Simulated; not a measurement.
# What r²SCAN and PBE0 cost for LiBH2Te

LiBH2Te (SMILES [Li][Te]B) has 5 atoms, and is taken here as neutral and with spin multiplicity 1. A geometry optimisation at the PBE0-D4/def2-TZVP level (107 basis functions) took 33 s, on 2 threads of an Arm Neoverse V1.

Neighbour distances at the start: B–Te 2.10 Å, Li–Te 2.51 Å, B–H 1.18 Å. Geometry optimisations, computed with an electronic-structure code. Settings: core potential.

| Method | Basis | Energy (hartree) | Dipole (D) | Wall time | Hardware |
| --- | --- | --- | --- | --- | --- |
| r²SCAN-D4 | def2-SVP (59 functions) | −301.68831 | 5.66 | 67 s | 1 thread, Arm Neoverse V1 |
| PBE0-D4 | def2-TZVP (107 functions) | −301.60522 | 5.49 | 33 s | 2 threads, Arm Neoverse V1 |

No cost ratio is given, since the runs differ in hardware and settings.

The PBE0-D4/def2-TZVP run was launched with `dft run in.yaml --threads 2 --pin off --events-out ev --progress --plain --max-ram 4352MiB`.

Times are wall-clock times, each measured once on a shared host, where other jobs can slow it. The times of the program are those of a development build of December 2026. Unless noted, its times include a search for a lower state from other starts. The results hold for the settings shown, and need not be converged.
